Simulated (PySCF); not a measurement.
What PBE and CCSD(T) cost for TaNH3Cl5

TaNH3Cl5 has 10 atoms, and is taken here as neutral and with spin multiplicity 1. A run at the CCSD(T)/def2-SVP level (151 basis functions) finished in 2.1 min in PySCF, on 8 threads of an Intel Xeon 6975P-C (Granite Rapids). Every run below took under five minutes.

Neighbour distances: Ta–Cl 2.27 to 2.34 Å, Ta–N 2.33 Å, N–H 1.01 Å. Single points, run with PySCF 2.14.0. Settings: density fitting; core potential. Hardware for each run: 8 threads of an Intel Xeon 6975P-C (Granite Rapids).

Method     Basis                       Energy (hartree)  Correlation energy (hartree)  HOMO–LUMO gap (eV)  Dipole (D)  Wall time  Notes
PBE-D4     def2-TZVPP (339 functions)  −2414.08017       –                             3.26                4.23        19 s
SVWN5      def2-TZVPP (339 functions)  −2407.09210       –                             3.20                4.26        14 s
r²SCAN-D4  def2-TZVPP (339 functions)  −2414.90392       –                             3.64                4.36        32 s
B3LYP-D4   def2-TZVPP (339 functions)  −2415.14831       –                             4.81                4.31        20 s
PBE0-D4    def2-TZVPP (339 functions)  −2414.21693       –                             5.27                4.36        18 s
ωB97M-V    def2-TZVPP (339 functions)  −2414.81402       –                             9.43                4.34        70 s
B2PLYP     def2-TZVPP (339 functions)  −2414.22488       –                             –                   –           18 s       27 frozen orbitals
MP2        def2-TZVPP (339 functions)  −2412.09735       −1.57474                      –                   –           9.3 s      27 frozen orbitals
CCSD(T)    def2-SVP (151 functions)    −2410.87090       −1.22780                      –                   –           2.1 min    27 frozen orbitals

With matching settings and hardware, ωB97M-V/def2-TZVPP took about 3.8 times as long as PBE-D4/def2-TZVPP, B2PLYP/def2-TZVPP about as long and MP2/def2-TZVPP about 0.50 times. A ratio under one can come from fewer iterations or a quieter host. No ratio to PBE-D4/def2-TZVPP is drawn for CCSD(T)/def2-SVP, since the runs differ in settings.

The CCSD(T)/def2-SVP run was launched with:
    python input.py

Times are wall-clock times, each measured once on a shared host, where other jobs can slow it. Results belong to these settings; their convergence is not shown here.
